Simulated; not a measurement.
Timings for NaF: PBE, CCSD(T) and more

NaF has 2 atoms, and is taken here with a charge of −1 and with spin multiplicity 2. A run at the CCSD(T)/def2-QZVPPD level (122 basis functions) finished in 8.1 s, on 2 threads of an Arm Neoverse V2. Every run below took under ten seconds.

Neighbour distances: Na–F 2.01 Å. Single points, run with an electronic-structure code. Settings: unrestricted. Each one ran with 2 threads of an Arm Neoverse V2.

Method     Basis                        Energy (hartree)  Correlation energy (hartree)  Wall time  Notes
LDA        def2-TZVPPD                  −260.76048        –                             0.85 s
PBE-D4     def2-TZVPPD                  −262.03632        –                             2.1 s
r²SCAN-D4  def2-TZVPPD                  −262.16994        –                             4.5 s
B3LYP-D4   def2-TZVPPD                  −262.26238        –                             2.9 s
PBE0-D4    def2-SVPD (41 functions)     −261.87157        –                             0.70 s
ωB97M-V    def2-TZVPPD                  −262.19502        –                             4.3 s
B2PLYP     def2-TZVPPD                  −262.12394        –                             2.8 s      2 frozen orbitals
CCSD(T)    def2-TZVPPD                  −261.84403        −0.45839                      2.4 s      2 frozen orbitals
CCSD(T)    def2-QZVPPD (122 functions)  −261.90582        −0.50903                      8.1 s      2 frozen orbitals

No ratio to PBE-D4/def2-TZVPPD is drawn for the higher levels, because of different settings or searches for a lower state.

The CCSD(T)/def2-QZVPPD run was launched with:
    dft run input.yaml --threads 2 --pin off --max-ram 5120MiB --backend cpu --events-out ev --progress --plain --runs-dir out

Each time is the wall time of a single run on a shared host, where other jobs can slow it. The program was a development build of December 2026, and later builds may differ in speed. Unless noted, its times include a search for a lower state from other starts. The results hold for the settings shown, and need not be converged.
